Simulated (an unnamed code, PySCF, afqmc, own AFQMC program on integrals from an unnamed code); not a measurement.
# AlClF: results and run times by method

AlClF has 3 atoms, and is taken here as neutral and with spin multiplicity 2.

Neighbour distances: Al–Cl 2.11 Å, Al–F 1.67 Å. Single points, computed with the unnamed code. Settings: def2-TZVPP (115 functions); unrestricted. Each run used 1 thread of an Arm Neoverse V2.

| Method | Energy (hartree) | Correlation energy (hartree) | Wall time | Notes |
| --- | --- | --- | --- | --- |
| PBE | −802.22753 | – | 2.5 s |  |
| SVWN5 | −799.48786 | – | 1.2 s |  |
| r²SCAN | −802.55078 | – | 6.9 s |  |
| HF | −801.04608 | – | 1.8 s |  |
| B3LYP | −802.68187 | – | 3.3 s |  |
| PBE0-D4 | −802.28620 | – | 3.6 s |  |
| ωB97M-V | −802.58320 | – | 12 s |  |
| B2PLYP | −802.35111 | – | 4.8 s | 11 frozen orbitals |
| MP2 | −801.53611 | −0.49002 | 1.7 s | 11 frozen orbitals |
| RPA@PBE | −801.78650 | −0.78019 | 4.5 s | 11 frozen orbitals |

No ratio to PBE is drawn for the higher levels, because of searches for a lower state.

Another geometry was used too. Neighbour distances: Al–Cl 2.10 Å, Al–F 1.65 Å. Single points, computed with PySCF 2.14.0. Settings: cc-pVDZ (50 functions); unrestricted. Each run used 1 thread of an Arm Neoverse V2.

| Method | Energy (hartree) | Correlation energy (hartree) | Dipole (D) | Notes |
| --- | --- | --- | --- | --- |
| PBE | −802.15173 | – | 1.50 |  |
| r²SCAN | −802.47890 | – | 1.67 |  |
| PBE0 | −802.21384 | – | 1.72 |  |
| B2PLYP | −802.24052 | – | – | 11 frozen orbitals |
| CCSD(T) | −801.36242 | −0.38368 | – | 11 frozen orbitals |

No ratio to PBE is drawn for the higher levels, since the runs differ in settings.

Another geometry was used too. Neighbour distances: Al–Cl 2.11 Å, Al–F 1.66 Å. Single point, run with afqmc (an in-house AFQMC program). Settings: def2-TZVP (105 functions); unrestricted; 17 correlated electrons; integrals made beforehand. AFQMC/CISD (phaseless, with the CISD trial state; statistical error 0.26 millihartree) result: energy −801.56887 hartree.

Neighbour distances at the start: Al–Cl 2.15 Å, Al–F 1.85 Å. Geometry optimisation, computed with the unnamed code. Settings: def2-SVP (50 functions); unrestricted. PBE0 took 12 s on one NVIDIA H100 GPU and 1 thread of an AMD EPYC 7R13 (Zen 3). Result: energy −801.90936 hartree, dipole 1.75 D.

A busy host probably lengthened the run of PBE0.

The AFQMC/CISD/def2-TZVP run was launched with `afqmc ham --method phaseless --trial cisd --walkers 1900 --populations 20 --least-time 60 --time-step 0.005 --steps-per-block 50 --equilibration-blocks 28 --max-blocks 4000 --target-error 0.00024 --factor-cut 1e-05 --start spin_pure --seed 4738 --release-times 0.24,0.51,0.99,1.5 --release-step 0.03 --release-every 4 --taylor-order 6`.

Each time is the wall time of a single run on a shared host, where other jobs can slow it. Other jobs may have used the GPU too. The unnamed code was a development build of December 2026, and later builds may differ in speed. Unless noted, its times include a search for a lower state from other starts. The results hold for the settings shown, and need not be converged.
